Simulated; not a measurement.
# C5H3NOSe: results and run times by method

C5H3NOSe (SMILES N#Cc1ccc(O)[se]1) has 11 atoms, and is taken here as neutral and with spin multiplicity 1. A run at the CCSD(T)/def2-SVP level (145 basis functions) finished in 1.8 min, on 2 threads of an Intel Xeon at 2.5 GHz (Skylake/Cascade Lake). Every run below took under five minutes.

Neighbour distances include: C–Se 1.88 Å, C–O 1.33 Å, C–N 1.16 Å, C–C 1.37 to 1.42 Å. Single points, computed with an electronic-structure code. Each run used 2 threads of an Intel Xeon at 2.5 GHz (Skylake/Cascade Lake).

| Method | Basis | Energy (hartree) | Correlation energy (hartree) | Wall time | Notes |
| --- | --- | --- | --- | --- | --- |
| MP2 | def2-TZVPP (307 functions) | −2721.78744 | −1.47003 | 46 s | 16 frozen orbitals |
| CCSD(T) | def2-SVP (145 functions) | −2720.93111 | −1.28385 | 1.8 min | 16 frozen orbitals |

No cost ratio is given, since the runs differ in settings.

Another geometry was used too. Neighbour distances include: C–Se 1.89 Å, C–O 1.34 Å, C–N 1.15 Å, C–C 1.37 to 1.41 Å. Single point, computed with an electronic-structure code. Settings: def2-SVP (145 functions); no search from other starts. r²SCAN-D4 took 4.8 s on 2 threads of an Intel Xeon at 2.5 GHz (Skylake/Cascade Lake). Result: energy −2723.11077 hartree, HOMO–LUMO gap 3.66 eV.

The CCSD(T)/def2-SVP run was launched with `dft run input.yaml --threads 2 --pin off --max-ram 5220MiB --events-out events.jsonl --progress --plain --runs-dir runs`.

Times are wall-clock times, each measured once on a shared host, where other jobs can slow it. The program was a development build of December 2026, and later builds may differ in speed. Unless noted, its times include a search for a lower state from other starts. Results belong to these settings; their convergence is not shown here.
